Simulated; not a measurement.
# Timings for CoAgF3: PBE and r²SCAN

The system is a crystal of composition CoAgF3. A run at the r²SCAN+U level (5 atoms, 6×6×6 k mesh) took 7.5 s, on 1 thread of an AMD EPYC 9R45 (Zen 5). Every run below took under five minutes.

Starting cell: 5 atoms, space group Pm-3m, edges of 3.811 Å, angles of 90°, 11.07 Å³ per atom. Relaxation of cell and atoms, run with an electronic-structure code. Further output: populations. Settings: plane waves to 420 eV with PAW; a 6×6×6 k mesh; spin-polarised. PBE+U (U = 3.32 eV on Co) took 60 s on 1 thread of an Arm Neoverse V1. Result: relaxed volume 13.41 Å³/atom, no gap, net moment 3.00 μB.

Another cell: 5 atoms, space group Pm-3m, edges of 3.745 Å, angles of 90°, 10.50 Å³ per atom. Single point with forces, stress and populations, run with an electronic-structure code. Settings: plane waves to 500 eV with PAW; a 6×6×6 k mesh; spin-polarised. r²SCAN+U (U = 3.32 eV on Co) took 7.5 s on 1 thread of an AMD EPYC 9R45 (Zen 5). Result: no gap, pressure 29.3 GPa, net moment 3.01 μB.

The r²SCAN+U run was launched with `dft run input.yaml --threads 1 --pin off --max-ram 2560MiB --backend cpu --events-out ev --progress --plain --runs-dir out`.

Each time is the wall time of a single run on a host shared with other jobs, which makes it rough. The program was a development build of December 2026, and later builds may differ in speed. With spin, its times can include a search for a lower state. Some runs may not have reached the lowest state. Results belong to these settings; their convergence is not shown here.
